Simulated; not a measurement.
C5H4ClN at 7 levels of theory: results, times and hardware

C5H4ClN has 11 atoms, and is taken here with a charge of +1 and with spin multiplicity 2. A run at the PBE0-D4/def2-SVP level (122 basis functions) took 9.5 s, on 4 threads of an Intel Xeon at 2.5 GHz (Skylake/Cascade Lake). Every run below took under five minutes.

Neighbour distances: C–Cl 1.66 Å, C–N 1.31 to 1.33 Å, C–C 1.38 to 1.43 Å, C–H 1.08 to 1.09 Å. Single points, computed with an electronic-structure code. Settings: unrestricted. Each one ran with 4 threads of an Intel Xeon at 2.5 GHz (Skylake/Cascade Lake).

Method     Basis                     Energy (hartree)  Wall time  Notes
LDA        def2-TZVPP                −703.95713        28 s
PBE-D4     def2-TZVPP                −707.17106        36 s
r²SCAN-D4  def2-TZVPP                −707.48640        49 s
B3LYP-D4   def2-TZVPP                −707.68630        33 s
PBE0-D4    def2-SVP (122 functions)  −706.78884        9.5 s
ωB97M-V    def2-TZVPP                −707.53740        79 s
B2PLYP     def2-TZVPP                −707.30985        54 s       11 frozen orbitals

No ratio to PBE-D4/def2-TZVPP is drawn for the higher levels, because of different settings or searches for a lower state.

The PBE0-D4/def2-SVP run was launched with:
    dft run input.yaml --threads 4 --pin off --max-ram 10240MiB --backend cpu --events-out ev --progress --plain --runs-dir out

Times are wall-clock times, each measured once on a shared host, where other jobs can slow it. The times of the program are those of a development build of December 2026. Unless noted, its times include a search for a lower state from other starts. The results hold for the settings shown, and need not be converged.
